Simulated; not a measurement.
# What r²SCAN and PBE0 cost for C4H4GeN2O

C4H4GeN2O (SMILES N#Cc1nco[c]1[GeH3]) has 12 atoms, and is taken here as neutral and with spin multiplicity 3, which need not be its ground state. A run at the PBE0/def2-SVPD level (213 basis functions) needed 36 s, on 2 threads of an Intel Xeon at 2.5 GHz (Skylake/Cascade Lake). Every run below took under a minute.

Neighbour distances include: Ge–C 1.96 Å, C–O 1.37 Å, C–N 1.17 to 1.39 Å, C–C 1.39 to 1.43 Å. Single point, computed with an electronic-structure code. Settings: def2-SVPD (213 functions); unrestricted. PBE0 took 36 s on 2 threads of an Intel Xeon at 2.5 GHz (Skylake/Cascade Lake). Result: energy −2415.24167 hartree.

Another geometry was used too. Neighbour distances include: Ge–C 1.93 Å, C–O 1.34 to 1.35 Å, C–N 1.15 to 1.37 Å, C–C 1.38 to 1.41 Å. Single point, run with an electronic-structure code. Settings: def2-SVP (150 functions); unrestricted; no search from other starts. r²SCAN-D4 took 14 s on 2 threads of an Intel Xeon at 2.5 GHz (Skylake/Cascade Lake). Result: energy −2415.67503 hartree.

The PBE0/def2-SVPD run was launched with `dft run input.yaml --threads 2 --pin off --max-ram 5220MiB --events-out events.jsonl --progress --plain --runs-dir runs`.

Times are wall-clock times, each measured once on a shared host, where other jobs can slow it. The program was a development build of December 2026, and later builds may differ in speed. Unless noted, its times include a search for a lower state from other starts. Results belong to these settings; their convergence is not shown here.
